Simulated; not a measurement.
# Si2SbH2: results and run times by method

Si2SbH2 (SMILES [SiH]=[Sb]#[SiH]) has 5 atoms, and is taken here as neutral and with spin multiplicity 2. A run at the r²SCAN-D4/def2-SVP level (72 basis functions) took 16 s, on 1 thread of an AMD EPYC (Zen 3). Every run below took under a minute.

Neighbour distances: Si–Sb 2.54 Å, Si–H 1.51 Å. Single points, run with an electronic-structure code. Settings: unrestricted. Each one ran with 1 thread of an AMD EPYC (Zen 3).
- r²SCAN-D4 (def2-SVP, 72 functions; no search from other starts; core potential): 16 s; energy −820.17413 hartree
- HF (STO-3G, 47 functions): 20 s; energy −6823.61855 hartree

No cost ratio is given, since the runs differ in settings. ⟨S²⟩ of the unrestricted determinant reaches 0.96, against 0.75 for a pure spin state.

The r²SCAN-D4/def2-SVP run was launched with `dft run input.yaml --threads 1 --pin off --max-ram 2610MiB --events-out events.jsonl --progress --plain --runs-dir runs`.

Times are wall-clock times, each measured once on a host shared with other jobs, which makes it rough. The times of the program are those of a development build of December 2026. Unless noted, its times include a search for a lower state from other starts. The results hold for the settings shown, and need not be converged.
